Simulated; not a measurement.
# What r²SCAN and CCSD(T) cost for C4H7ClOS

C4H7ClOS (SMILES OCCC(=S)CCl) has 14 atoms, and is taken here as neutral and with spin multiplicity 1. A run at the CCSD(T)/def2-SVP level (141 basis functions) needed 26 s, on 4 threads of an Arm Neoverse V2. Every run below took under a minute.

Neighbour distances include: C–Cl 1.82 Å, C–S 1.63 Å, C–O 1.41 Å, C–C 1.51 to 1.54 Å. Single points, run with an electronic-structure code. Each one ran with 4 threads of an Arm Neoverse V2.

| Method | Basis | Energy (hartree) | Correlation energy (hartree) | Wall time | Notes |
| --- | --- | --- | --- | --- | --- |
| MP2 | def2-TZVPP (337 functions) | −1088.79863 | −1.27520 | 9.9 s | 15 frozen orbitals |
| CCSD(T) | def2-SVP (141 functions) | −1088.06922 | −1.10619 | 26 s | 15 frozen orbitals |

No cost ratio is given, since the runs differ in settings.

Another geometry was used too. Neighbour distances include: C–Cl 1.80 Å, C–S 1.62 Å, C–O 1.41 Å, C–C 1.49 to 1.54 Å. Single point, run with an electronic-structure code. Settings: def2-SVP (141 functions); no search from other starts. r²SCAN-D4 took 2.0 s on 4 threads of an Arm Neoverse V2. Result: energy −1089.59923 hartree.

The CCSD(T)/def2-SVP run was launched with `dft run input.yaml --threads 4 --pin off --max-ram 7830MiB --events-out events.jsonl --progress --plain --runs-dir runs`.

Each time is the wall time of a single run on a shared host, where other jobs can slow it. The times of the program are those of a development build of December 2026. Unless noted, its times include a search for a lower state from other starts. Results belong to these settings; their convergence is not shown here.
